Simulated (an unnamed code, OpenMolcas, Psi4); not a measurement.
# What PBE and CCSD(T) cost for SnNH4F

SnNH4F (SMILES [NH2][SnH2][F]) has 7 atoms, and is taken here as neutral and with spin multiplicity 3, which need not be its ground state. A run at the CCSD(T)/def2-SVP level (74 basis functions) needed 58 s in the unnamed code, on 1 thread of an Intel Xeon Platinum 8488C (Sapphire Rapids).

Neighbour distances: Sn–F 1.93 Å, Sn–N 1.99 Å, Sn–H 1.70 Å, N–H 1.01 Å. Single points, run with the unnamed code. Settings: def2-SVP (74 functions); unrestricted; core potential. Each run used 1 thread of an Intel Xeon Platinum 8488C (Sapphire Rapids).

| Method | Energy (hartree) | Correlation energy (hartree) | Wall time | Notes |
| --- | --- | --- | --- | --- |
| PBE | −370.80755 | – | 11 s |  |
| revPBE | −370.97170 | – | 11 s |  |
| r²SCAN | −370.98344 | – | 20 s |  |
| HF | −369.25635 | – | 7.2 s |  |
| B3LYP | −371.05102 | – | 13 s |  |
| HSE06 | −370.81114 | – | 15 s |  |
| PBE0 | −370.81956 | – | 12 s |  |
| B2PLYP | −370.56116 | – | 24 s | 6 frozen orbitals |
| MP2 | −369.70497 | −0.44862 | 6.9 s | 6 frozen orbitals |
| RPA@PBE | −369.95717 | −0.76508 | 24 s | 6 frozen orbitals |
| CCSD(T) | −369.75051 | −0.49417 | 58 s | 6 frozen orbitals |

No ratio to PBE is drawn for the higher levels, because of different settings or searches for a lower state. MP2 gives 91 % of the correlation energy of CCSD(T).

The geometry is the same as above. Single points, run with Psi4 1.11. Settings: def2-SVP (74 functions); unrestricted; core potential.

| Method | Energy (hartree) | Correlation energy (hartree) | Dipole (D) | Notes |
| --- | --- | --- | --- | --- |
| PBE | −370.80754 | – | 3.31 | also forces |
| M06-L | −371.10827 | – | 3.47 | also forces |
| M06-2X | −370.83360 | – | 3.99 | also forces |
| B2PLYP | −370.50105 | – | – | 6 frozen orbitals; density fitting for correlation |
| CCSD(T) | −369.75051 | −0.49417 | – | 6 frozen orbitals |

With matching settings and hardware, M06-2X took about as long as M06-L. No ratio to M06-L is drawn for B2PLYP or CCSD(T), since the runs differ in hardware or settings.

The geometry is the same as above. Single points, run with OpenMolcas 26.06. Settings: def2-SVP (74 functions); core potential. Each run used 1 thread of an AMD EPYC 7R43 (Zen 3).

| Method | Energy (hartree) | Dipole (D) | Notes |
| --- | --- | --- | --- |
| PBE | −370.80755 | 3.31 | unrestricted |
| r²SCAN | −370.98338 | 3.56 | unrestricted |
| HF | −369.25635 | 4.66 | unrestricted |
| PBE0 | −370.81956 | 3.80 | unrestricted |
| CCSD(T) | −369.75050 | – | 6 frozen orbitals; restricted open-shell |

The CCSD(T) (unnamed code) run was launched with `dft run molecule.yaml --threads 1 --pin off --max-ram 3480MiB --events-out events.jsonl --progress --plain --runs-dir runs`.

Each time is the wall time of a single run on a host shared with other jobs, which makes it rough. The unnamed code was a development build of December 2026, and later builds may differ in speed. Unless noted, its times include a search for a lower state from other starts. Results belong to these settings; their convergence is not shown here.
